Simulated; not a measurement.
# How long does r²SCAN take for SnSi2H6?

SnSi2H6 (SMILES [SiH3][Si][SnH3]) has 9 atoms, and is taken here as neutral and with spin multiplicity 1. A run at the r²SCAN-D4/def2-SVP level (92 basis functions) needed 1.9 s, on 2 threads of an Intel Xeon Platinum 8259CL (Cascade Lake). Every run below took under ten seconds.

Neighbour distances: Sn–Si 2.57 Å, Si–Si 2.32 Å, Sn–H 1.71 to 1.72 Å, Si–H 1.47 Å. Single points, run with an electronic-structure code. Each one ran with 2 threads of an Intel Xeon Platinum 8259CL (Cascade Lake).

| Method | Basis | Energy (hartree) | HOMO–LUMO gap (eV) | Wall time | Notes |
| --- | --- | --- | --- | --- | --- |
| r²SCAN-D4 | def2-SVP (92 functions) | −796.62386 | 1.40 | 1.9 s | no search from other starts; core potential |
| HF | STO-3G (51 functions) | −6537.93324 | – | 0.85 s |  |

No ratio is drawn from the two times, since the runs differ in settings.

The r²SCAN-D4/def2-SVP run was launched with `dft run input.yaml --threads 2 --pin off --max-ram 4350MiB --events-out events.jsonl --progress --plain --runs-dir runs`.

Times are wall-clock times, each measured once on a host shared with other jobs, which makes it rough. The times of the program are those of a development build of December 2026. Unless noted, its times include a search for a lower state from other starts. The results hold for the settings shown, and need not be converged.
